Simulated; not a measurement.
# How long does CCSD(T) take for C2H7FGeSi?

C2H7FGeSi (SMILES C=C[SiH2][GeH2][F]) has 12 atoms, and is taken here as neutral and with spin multiplicity 1. A run at the CCSD(T)/def2-SVP level (127 basis functions) finished in 42 s, on 2 threads of an Intel Xeon at 2.5 GHz (Skylake/Cascade Lake). Every run below took under a minute.

Neighbour distances include: Ge–Si 2.40 Å, Ge–F 1.77 Å, Si–C 1.87 Å, C–C 1.35 Å. Single points, computed with an electronic-structure code. Each one ran with 2 threads of an Intel Xeon at 2.5 GHz (Skylake/Cascade Lake).

| Method | Basis | Energy (hartree) | Correlation energy (hartree) | Wall time | Notes |
| --- | --- | --- | --- | --- | --- |
| MP2 | def2-TZVPP (281 functions) | −2544.60450 | −0.95475 | 26 s | 17 frozen orbitals |
| CCSD(T) | def2-SVP (127 functions) | −2543.91941 | −0.85403 | 42 s | 17 frozen orbitals |

No cost ratio is given, since the runs differ in settings.

Another geometry was used too. Neighbour distances include: Ge–Si 2.37 Å, Ge–F 1.78 Å, Si–C 1.88 Å, C–C 1.32 Å. Single point, computed with an electronic-structure code. Settings: def2-SVP (127 functions); no search from other starts. r²SCAN-D4 took 4.5 s on 2 threads of an Intel Xeon at 2.5 GHz (Skylake/Cascade Lake). Result: energy −2546.14701 hartree, HOMO–LUMO gap 5.50 eV.

The CCSD(T)/def2-SVP run was launched with `dft run input.yaml --threads 2 --pin off --max-ram 5220MiB --events-out events.jsonl --progress --plain --runs-dir runs`.

Each time is the wall time of a single run on a shared host, where other jobs can slow it. The program was a development build of December 2026, and later builds may differ in speed. Unless noted, its times include a search for a lower state from other starts. Results belong to these settings; their convergence is not shown here.
